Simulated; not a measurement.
As3P: results and run times by method

As3P has 4 atoms, and is taken here as neutral and with spin multiplicity 5, which need not be its ground state. A run at the MP2/def2-TZVP level (181 basis functions) needed 7.5 s, on 4 threads of an Arm Neoverse V2, building on an earlier run. Every run below took under a minute.

Neighbour distances: As–As 2.49 Å, As–P 2.30 to 2.31 Å. Single points, computed with an electronic-structure code. Settings: def2-TZVP (181 functions); unrestricted; no search from other starts; started from an earlier run. Each run used 4 threads of an Arm Neoverse V2.

Method      Energy (hartree)  Correlation energy (hartree)  Wall time  Notes
PBE-D4      −7047.83060       –                             3.3 s
r²SCAN-D4   −7048.92791       –                             10 s
LC-ωPBE     −7047.92538       –                             6.0 s
PBE0-D4     −7048.04178       –                             8.0 s
r²SCANh-D4  −7048.90873       –                             13 s
MP2         −7044.20183       −0.83149                      7.5 s      32 frozen orbitals

No ratio to PBE-D4 is drawn for the higher levels, because of a start from an earlier run.

The MP2 run was launched with:
    dft run in.yaml --threads 4 --pin off --events-out ev --progress --plain --max-ram 4787MiB

Times are wall-clock times, each measured once on a host shared with other jobs, which makes it rough. The program was a development build of December 2026, and later builds may differ in speed. The results hold for the settings shown, and need not be converged.
